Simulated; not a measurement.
# Si2NH3Cl at 2 levels of theory: results, times and hardware

Si2NH3Cl has 7 atoms, and is taken here with a charge of +1 and with spin multiplicity 1. A run at the CCSD(T)/def2-TZVP level (160 basis functions) finished in 23 s, on 2 threads of an Arm Neoverse V2. Every run below took under a minute.

Neighbour distances: Si–Cl 2.17 to 2.52 Å, Si–N 1.71 to 1.77 Å, Si–H 1.47 Å, N–H 1.02 Å. Single points, run with an electronic-structure code. Each run used 2 threads of an Arm Neoverse V2.

| Method | Basis | Energy (hartree) | Correlation energy (hartree) | HOMO–LUMO gap (eV) | Wall time | Notes |
| --- | --- | --- | --- | --- | --- | --- |
| PBE0 | def2-TZVPD (196 functions) | −1095.13713 | – | 6.19 | 7.2 s | also forces |
| CCSD(T) | def2-TZVP (160 functions) | −1094.09785 | −0.65247 | – | 23 s | 16 frozen orbitals |

No ratio is drawn from the two times, since the runs differ in settings.

The CCSD(T)/def2-TZVP run was launched with `dft run input.yaml --threads 2 --pin off --max-ram 4350MiB --events-out events.jsonl --progress --plain --runs-dir runs`.

Each time is the wall time of a single run on a host shared with other jobs, which makes it rough. The times of the program are those of a development build of December 2026. Unless noted, its times include a search for a lower state from other starts. The results hold for the settings shown, and need not be converged.
